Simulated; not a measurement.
# C3H5ClSi at 8 levels of theory: results, times and hardware

C3H5ClSi (SMILES CC#C[SiH2]Cl) has 10 atoms, and is taken here as neutral and with spin multiplicity 1. A run at the CCSD(T)/def2-TZVPP level (247 basis functions) took 1.9 min, on 4 threads of an Arm Neoverse V1. Every run below took under five minutes.

Neighbour distances include: Si–Cl 2.06 Å, Si–C 1.80 Å, C–C 1.21 to 1.45 Å, Si–H 1.48 Å. Single points, computed with an electronic-structure code. Each one ran with 4 threads of an Arm Neoverse V1.

| Method | Basis | Energy (hartree) | Correlation energy (hartree) | HOMO–LUMO gap (eV) | Dipole (D) | Wall time | Notes |
| --- | --- | --- | --- | --- | --- | --- | --- |
| PBE-D4 | def2-TZVPP (247 functions) | −866.59454 | – | 5.37 | 2.76 | 2.3 s | also forces |
| r²SCAN-D4 | def2-TZVPP (247 functions) | −866.96037 | – | 5.88 | 2.86 | 4.5 s | also forces |
| PBE0-D4 | def2-TZVPP (247 functions) | −866.67314 | – | 7.48 | – | 2.8 s |  |
| ωB97M-V | def2-TZVPP (247 functions) | −866.98955 | – | 11.63 | 2.73 | 11 s | also forces |
| ωB97X-V | def2-TZVPP (247 functions) | −866.93818 | – | 11.95 | – | 7.5 s |  |
| B2PLYP | def2-TZVPP (247 functions) | −866.73428 | – | – | – | 4.8 s | 13 frozen orbitals |
| MP2 | def2-QZVPP (461 functions) | −865.89405 | −0.83872 | – | – | 19 s | 13 frozen orbitals |
| CCSD(T) | def2-TZVPP (247 functions) | −865.89313 | −0.86451 | – | – | 1.9 min | 13 frozen orbitals |

On like hardware and at like settings, r²SCAN-D4/def2-TZVPP took about 2.0 times as long as PBE-D4/def2-TZVPP, and ωB97M-V/def2-TZVPP about 4.7 times. No ratio to PBE-D4/def2-TZVPP is drawn for the other higher levels, since the runs differ in settings.

The CCSD(T)/def2-TZVPP run was launched with `dft run in.yaml --threads 4 --pin off --events-out ev --progress --plain --max-ram 10444MiB`.

Each time is the wall time of a single run on a shared host, where other jobs can slow it. The times of the program are those of a development build of December 2026. Unless noted, its times include a search for a lower state from other starts. Results belong to these settings; their convergence is not shown here.
